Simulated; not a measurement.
What LDA and CCSD(T) cost for SiSbH4SCl

SiSbH4SCl (SMILES Cl[SiH2][S][SbH2]) has 8 atoms, and is taken here as neutral and with spin multiplicity 1. A run at the CCSD(T)/def2-TZVPP level (232 basis functions) finished in 1.9 min, on 4 threads of an Arm Neoverse V2. Every run below took under five minutes.

Neighbour distances include: Sb–S 2.44 Å, Si–Cl 2.06 Å, Si–S 2.11 Å, Sb–H 1.71 Å. Single points, run with an electronic-structure code. Settings: core potential. Each run used 4 threads of an Arm Neoverse V2.

Method     Basis                       Energy (hartree)  Correlation energy (hartree)  HOMO–LUMO gap (eV)  Dipole (D)  Wall time  Notes
LDA        def2-TZVPP (232 functions)  −1386.25586       –                             3.92                –           1.1 s
revPBE-D4  def2-TZVPP (232 functions)  −1390.51932       –                             4.08                –           1.6 s
B97M-V     def2-TZVPP (232 functions)  −1390.37634       –                             4.58                –           8.0 s
r²SCAN-D4  def2-TZVPP (232 functions)  −1390.68091       –                             4.50                1.66        4.8 s      also forces
BHLYP-D4   def2-TZVPP (232 functions)  −1390.61200       –                             7.72                –           3.1 s
HSE06-D4   def2-TZVPP (232 functions)  −1390.24484       –                             5.18                –           3.4 s
PBE0-D4    def2-TZVPP (232 functions)  −1390.26891       –                             5.94                –           3.0 s
B2PLYP     def2-TZVPP (232 functions)  −1390.07622       –                             –                   –           4.7 s      19 frozen orbitals
MP2        def2-QZVPP (412 functions)  −1388.84129       −1.12715                      –                   –           15 s       19 frozen orbitals
RPA@PBE    def2-TZVPP (232 functions)  −1388.96494       −1.34878                      –                   –           4.9 s      19 frozen orbitals
CCSD(T)    def2-TZVPP (232 functions)  −1388.59876       −0.91990                      –                   –           1.9 min    19 frozen orbitals

On like hardware and at like settings, B2PLYP/def2-TZVPP took about 4.5 times as long as LDA/def2-TZVPP, RPA@PBE/def2-TZVPP about 4.6 times and CCSD(T)/def2-TZVPP about 110 times. No ratio to LDA/def2-TZVPP is drawn for r²SCAN-D4/def2-TZVPP or MP2/def2-QZVPP, since the runs differ in settings.

The CCSD(T)/def2-TZVPP run was launched with:
    dft run in.yaml --threads 4 --pin off --events-out ev --progress --plain --max-ram 10444MiB

Each time is the wall time of a single run on a host shared with other jobs, which makes it rough. The times of the program are those of a development build of December 2026. Unless noted, its times include a search for a lower state from other starts. The results hold for the settings shown, and need not be converged.
